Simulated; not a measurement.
# C4H6FN: results and run times by method

C4H6FN (SMILES C=C(C=N)CF) has 12 atoms, and is taken here as neutral and with spin multiplicity 1. A run at the r²SCAN-D4/def2-SVP level (114 basis functions) needed 1.4 s, on 2 threads of an Intel Xeon Platinum 8375C (Ice Lake). Every run below took under ten seconds.

Neighbour distances include: C–F 1.37 Å, C–N 1.26 Å, C–C 1.33 to 1.51 Å, N–H 1.02 Å. Single points, computed with an electronic-structure code. Each one ran with 2 threads of an Intel Xeon Platinum 8375C (Ice Lake).
- r²SCAN-D4 (def2-SVP, 114 functions; no search from other starts): 1.4 s; energy −310.17465 hartree
- HF (STO-3G, 36 functions): 0.18 s; energy −304.79417 hartree

No ratio is drawn from the two times, since the runs differ in settings.

The r²SCAN-D4/def2-SVP run was launched with `dft run input.yaml --threads 2 --pin off --max-ram 4350MiB --events-out events.jsonl --progress --plain --runs-dir runs`.

Each time is the wall time of a single run on a host shared with other jobs, which makes it rough. The program was a development build of December 2026, and later builds may differ in speed. Unless noted, its times include a search for a lower state from other starts. Results belong to these settings; their convergence is not shown here.
